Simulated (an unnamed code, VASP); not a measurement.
# GaAl15O24: PBEsol and HSE06

The system is a periodic cell of composition GaAl15O24. A run at the HSE06 level (120 atoms, 1×1×1 k mesh) finished in 56 s in the unnamed code, on one NVIDIA H100 GPU and 4 threads of an AMD EPYC 7R13 (Zen 3).

Cell: 120 atoms, space group P1, edges of 11.842, 8.779 and 11.292 Å, angles of 90°, 104° and 90°, 9.49 Å³ per atom. Single point with forces, populations and analysis of states, run with the unnamed code. Settings: plane waves to 420 eV with PAW; a 1×1×1 k mesh; no spin polarisation. HSE06 took 56 s on one NVIDIA H100 GPU and 4 threads of an AMD EPYC 7R13 (Zen 3). Result: gap 6.25 eV, largest force 0.193 eV/Å.

The cell is the same as above. Single point with forces and stress, computed with VASP 6.6.1. Settings: plane waves to 700 eV with PAW (Al, Ga_d, O); a 1×1×1 shifted k mesh; no spin polarisation; symmetry off. PBEsol result: gap 5.04 eV, pressure −0.1 GPa, largest force 0.031 eV/Å.

The HSE06 run was launched with `dft run in.yaml --threads 4 --pin off --max-ram 42750MiB --runs-dir r --events-out ev --progress --plain --backend cuda --devices 0, --max-vram 37GiB`.

Times are wall-clock times, each measured once on a shared host, where other jobs can slow it. Other jobs may have used the GPU too. The unnamed code was a development build of December 2026, and later builds may differ in speed. Gaps are read on the k mesh, which can miss the band edges. The 1×1×1 mesh is coarse, and a denser one would cost more. The results hold for the settings shown, and need not be converged.
